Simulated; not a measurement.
# The cost of calculations on GeSiH2O2Br

GeSiH2O2Br has 7 atoms, and is taken here with a charge of +1 and with spin multiplicity 3, which need not be its ground state. A run at the r²SCAN-D4/def2-SVP level (120 basis functions) finished in 4.8 s, on 2 threads of an Intel Xeon 6975P-C (Granite Rapids).

Neighbour distances: Ge–O 1.67 to 2.20 Å, Si–O 1.54 Å, Si–H 1.46 Å, O–H 0.96 Å. No bond of normal length joins Br and GeSiH2O2, which come within 3.16 Å. Single points, run with an electronic-structure code. Settings: unrestricted. Each one ran with 2 threads of an Intel Xeon 6975P-C (Granite Rapids).

| Method | Basis | Energy (hartree) | Wall time | Notes |
| --- | --- | --- | --- | --- |
| r²SCAN-D4 | def2-SVP (120 functions) | −5091.09731 | 4.8 s | no search from other starts |
| HF | STO-3G (57 functions) | −5030.61835 | 4.8 s |  |

No ratio is drawn from the two times, since the runs differ in settings. ⟨S²⟩ of the unrestricted determinant reaches 2.30, against 2.00 for a pure spin state.

The r²SCAN-D4/def2-SVP run was launched with `dft run input.yaml --threads 2 --pin off --max-ram 4350MiB --events-out events.jsonl --progress --plain --runs-dir runs`.

Each time is the wall time of a single run on a host shared with other jobs, which makes it rough. The times of the program are those of a development build of December 2026. Unless noted, its times include a search for a lower state from other starts. Results belong to these settings; their convergence is not shown here.
